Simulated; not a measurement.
# The cost of calculations on C12H10CoN4S2

C12H10CoN4S2 has 29 atoms, and is taken here as neutral and with spin multiplicity 2. A run at the RPA@PBE/def2-SVP level (341 basis functions) took 11 s, on one NVIDIA H100 GPU and 2 threads of an AMD EPYC 7R13 (Zen 3), building on an earlier run.

Neighbour distances include: Co–N 1.84 to 1.94 Å, C–S 1.61 Å, C–N 1.21 to 1.36 Å, C–C 1.40 Å. Single points, computed with an electronic-structure code. Settings: unrestricted; no search from other starts; started from an earlier run. Each run used one NVIDIA H100 GPU and 2 threads of an AMD EPYC 7R13 (Zen 3).

| Method | Basis | Energy (hartree) | Correlation energy (hartree) | Wall time | Notes |
| --- | --- | --- | --- | --- | --- |
| PBE-D4 | def2-TZVP (675 functions) | −2860.48852 | – | 14 s | density fitting |
| r²SCAN-D4 | def2-TZVP (675 functions) | −2861.41609 | – | 12 s | density fitting |
| HF | def2-TZVP (675 functions) | −2854.80575 | – | 12 s | density fitting |
| PBE0-D4 | def2-TZVP (675 functions) | −2860.54079 | – | 38 s | density fitting |
| r²SCAN0-D4 | def2-TZVP (675 functions) | −2861.23975 | – | 17 s | density fitting |
| PBE-QIDH | def2-TZVP (675 functions) | −2860.01606 | – | 17 s | 31 frozen orbitals; density fitting |
| MP2 | def2-SVP (341 functions) | −2856.30674 | −2.70576 | 9.0 s | 31 frozen orbitals |
| RPA@PBE | def2-SVP (341 functions) | −2857.69588 | −4.45071 | 11 s | 31 frozen orbitals |

No ratio to PBE-D4/def2-TZVP is drawn for the higher levels, because of different settings or a start from an earlier run. ⟨S²⟩ of the unrestricted determinant reaches 2.43, against 0.75 for a pure spin state.

The RPA@PBE/def2-SVP run was launched with `dft run in.yaml --threads 2 --pin off --events-out ev --progress --plain --max-ram 32768MiB --backend cuda --devices 0, --max-vram 18GiB`.

Each time is the wall time of a single run on a host shared with other jobs, which makes it rough. Other jobs may have used the GPU too. The program was a development build of December 2026, and later builds may differ in speed. The results hold for the settings shown, and need not be converged.
